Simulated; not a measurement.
# How long does PBE0 take for C2H6SZn?

C2H6SZn has 10 atoms, and is taken here as neutral and with spin multiplicity 3, which need not be its ground state. A run at the PBE0-D4/def2-TZVP level (183 basis functions) finished in 7.0 s, on 4 threads of an Arm Neoverse V1.

Neighbour distances: Zn–S 2.19 Å, Zn–C 1.94 Å, C–S 1.85 Å, C–H 1.11 Å. Single points, run with an electronic-structure code. Settings: def2-TZVP (183 functions); unrestricted; no search from other starts. Each run used 4 threads of an Arm Neoverse V1.
- PBE-D4 (started from an earlier run): 3.6 s; energy −2256.77501 hartree
- r²SCAN-D4 (started from an earlier run): 8.0 s; energy −2257.22957 hartree
- PBE0-D4: 7.0 s; energy −2256.83289 hartree

No ratio to PBE-D4 is drawn for r²SCAN-D4 or PBE0-D4, because of different settings or a start from an earlier run.

The PBE0-D4 run was launched with `dft run in.yaml --threads 4 --pin off --events-out ev --progress --plain --max-ram 3916MiB`.

Times are wall-clock times, each measured once on a host shared with other jobs, which makes it rough. The times of the program are those of a development build of December 2026. Results belong to these settings; their convergence is not shown here.
